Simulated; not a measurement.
# How long does HSE06 take for In8Sb8?

The system is an interface cell of composition In8Sb8. A run at the HSE06 level (16 atoms, 6×6×1 k mesh) finished in 5.1 min, on 4 threads of an Arm Neoverse V2.

Cell: 16 atoms, edges of 4.692, 4.692 and 30.678 Å, angles of 90°, 90° and 120°. Single points with fields on a grid, computed with an electronic-structure code. Settings: plane waves to 420 eV with PAW (an earlier set); no spin polarisation. Each one ran with 4 threads of an Arm Neoverse V2.

| Method | k mesh | Gap (eV) | Wall time | Notes |
| --- | --- | --- | --- | --- |
| PBE-D3(BJ) | 9×9×1 | none | 46 s | also forces |
| HSE06 | 6×6×1 | none | 5.1 min |  |

No cost ratio is given, since the runs differ in settings.

Another structure of this composition, at the start: 16 atoms, edges of 4.612, 4.612 and 30.125 Å, angles of 90°, 90° and 120°. Relaxation of the atoms and part of the cell, computed with an electronic-structure code. Further output: fields on a grid. Settings: plane waves to 500 eV with PAW (an earlier set); a 9×9×2 k mesh; no spin polarisation. r²SCAN+rVV10 took 19 min on 4 threads of an AMD EPYC (Zen 3). Result: gap 0.10 eV.

The HSE06 run was launched with `dft run input.yaml --threads 4 --pin off --max-ram 12288MiB --backend cpu --events-out ev --progress --plain --runs-dir out`.

Each time is the wall time of a single run on a shared host, where other jobs can slow it. The program was a development build of December 2026, and later builds may differ in speed. Gaps lie between the cell's highest filled and lowest empty level on the k mesh. The results hold for the settings shown, and need not be converged.
